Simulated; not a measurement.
What PBE and PBE0 cost for Li7

Li7 has 7 atoms, and is taken here with a charge of −1 and with spin multiplicity 3, which need not be its ground state. A run at the PBE0/def2-TZVPD level (119 basis functions) finished in 7.0 s, on 4 threads of an Arm Neoverse V1.

Neighbour distances: Li–Li 2.87 to 3.04 Å. Single points, run with an electronic-structure code. Settings: def2-TZVPD (119 functions); unrestricted; no search from other starts. Each one ran with 4 threads of an Arm Neoverse V1.

Method  Energy (hartree)  Wall time  Notes
PBE     −52.49314         2.8 s      started from an earlier run
r²SCAN  −52.60734         13 s       started from an earlier run
PBE0    −52.51730         7.0 s

No ratio to PBE is drawn for r²SCAN or PBE0, because of different settings or a start from an earlier run. The highest filled level lies above zero in at least one run, where the extra charge is then held only by the finite basis.

The PBE0 run was launched with:
    dft run in.yaml --threads 4 --pin off --events-out ev --progress --plain --max-ram 3916MiB

Times are wall-clock times, each measured once on a shared host, where other jobs can slow it. The program was a development build of December 2026, and later builds may differ in speed. The results hold for the settings shown, and need not be converged.
